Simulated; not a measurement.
# How long does CCSD(T) take for C4H4O5?

C4H4O5 (SMILES CC(=O)OC(=O)OC=O) has 13 atoms, and is taken here as neutral and with spin multiplicity 1. A run at the CCSD(T)/def2-SVP level (146 basis functions) needed 53 s, on 4 threads of an Arm Neoverse V1. Every run below took under a minute.

Neighbour distances: C–O 1.19 to 1.42 Å, C–C 1.50 Å, C–H 1.10 to 1.12 Å. Single points, computed with an electronic-structure code. Each run used 4 threads of an Arm Neoverse V1.
- MP2 (def2-TZVPP, 335 functions; 9 frozen orbitals): 11 s; energy −530.12879 hartree, correlation energy −1.77733 hartree
- CCSD(T) (def2-SVP, 146 functions; 9 frozen orbitals): 53 s; energy −529.22304 hartree, correlation energy −1.50159 hartree

No cost ratio is given, since the runs differ in settings.

Another geometry was used too. Neighbour distances: C–O 1.18 to 1.40 Å, C–C 1.49 Å, C–H 1.09 to 1.10 Å. Single point, computed with an electronic-structure code. Settings: def2-SVP (146 functions); no search from other starts. r²SCAN-D4 took 2.0 s on 4 threads of an Arm Neoverse V1. Result: energy −530.30345 hartree.

The CCSD(T)/def2-SVP run was launched with `dft run input.yaml --threads 4 --pin off --max-ram 7830MiB --events-out events.jsonl --progress --plain --runs-dir runs`.

Each time is the wall time of a single run on a shared host, where other jobs can slow it. The program was a development build of December 2026, and later builds may differ in speed. Unless noted, its times include a search for a lower state from other starts. The results hold for the settings shown, and need not be converged.
